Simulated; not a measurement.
# NbSCl3: results and run times by method

NbSCl3 has 5 atoms, and is taken here with a charge of −1 and with spin multiplicity 2. A run at the PBE0-D4/def2-TZVPD level (224 basis functions) needed 37 s, on 2 threads of an Arm Neoverse V2, building on an earlier run. Every run below took under a minute.

Neighbour distances: Nb–Cl 2.28 Å, Nb–S 2.14 Å. Single points, computed with an electronic-structure code. Settings: def2-TZVPD (224 functions); unrestricted; no search from other starts; core potential; started from an earlier run. Each one ran with 2 threads of an Arm Neoverse V2.

| Method | Energy (hartree) | Wall time |
| --- | --- | --- |
| PBE-D4 | −1835.46952 | 19 s |
| r²SCAN-D4 | −1836.08975 | 46 s |
| PBE0-D4 | −1835.56988 | 37 s |

No ratio to PBE-D4 is drawn for r²SCAN-D4 or PBE0-D4, because of a start from an earlier run. The highest filled level lies above zero in at least one run, where the extra charge is then held only by the finite basis.

The PBE0-D4 run was launched with `dft run in.yaml --threads 2 --pin off --events-out ev --progress --plain --max-ram 4352MiB`.

Each time is the wall time of a single run on a shared host, where other jobs can slow it. The program was a development build of December 2026, and later builds may differ in speed. Results belong to these settings; their convergence is not shown here.
